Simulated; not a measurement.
# C2H8BNO at 8 levels of theory: results, times and hardware

C2H8BNO (SMILES COBCN) has 13 atoms, and is taken here as neutral and with spin multiplicity 1. A run at the CCSD(T)/def2-TZVPP level (267 basis functions) took 3.5 min, on 4 threads of an Arm Neoverse V1.

Neighbour distances include: C–O 1.41 Å, B–O 1.34 Å, C–N 1.46 Å, B–C 1.57 Å. Single points, computed with an electronic-structure code. Hardware for each run: 4 threads of an Arm Neoverse V1.

| Method | Basis | Energy (hartree) | Correlation energy (hartree) | HOMO–LUMO gap (eV) | Dipole (D) | Wall time | Notes |
| --- | --- | --- | --- | --- | --- | --- | --- |
| PBE-D4 | def2-TZVPP (267 functions) | −235.67351 | – | 4.18 | 1.55 | 2.5 s | also forces |
| r²SCAN-D4 | def2-TZVPP (267 functions) | −235.83531 | – | 4.88 | 1.56 | 4.7 s | also forces |
| B3LYP-D4 | def2-TZVPP (267 functions) | −235.99953 | – | 6.20 | 1.60 | 4.2 s | also forces |
| PBE0-D4 | def2-TZVPP (267 functions) | −235.69804 | – | 6.69 | – | 2.6 s |  |
| ωB97X-V | def2-TZVPP (267 functions) | −235.90193 | – | 11.35 | – | 7.5 s |  |
| B2PLYP | def2-TZVPP (267 functions) | −235.77730 | – | – | – | 5.5 s | 5 frozen orbitals |
| MP2 | def2-QZVPP (525 functions) | −235.48862 | −0.96243 | – | – | 26 s | 5 frozen orbitals |
| CCSD(T) | def2-TZVPP (267 functions) | −235.49274 | −0.97825 | – | – | 3.5 min | 5 frozen orbitals |

On like hardware and at like settings, r²SCAN-D4/def2-TZVPP took about 1.9 times as long as PBE-D4/def2-TZVPP, and B3LYP-D4/def2-TZVPP about 1.7 times. No ratio to PBE-D4/def2-TZVPP is drawn for the other higher levels, since the runs differ in settings.

The CCSD(T)/def2-TZVPP run was launched with `dft run in.yaml --threads 4 --pin off --events-out ev --progress --plain --max-ram 10444MiB`.

Each time is the wall time of a single run on a shared host, where other jobs can slow it. The program was a development build of December 2026, and later builds may differ in speed. Unless noted, its times include a search for a lower state from other starts. The results hold for the settings shown, and need not be converged.
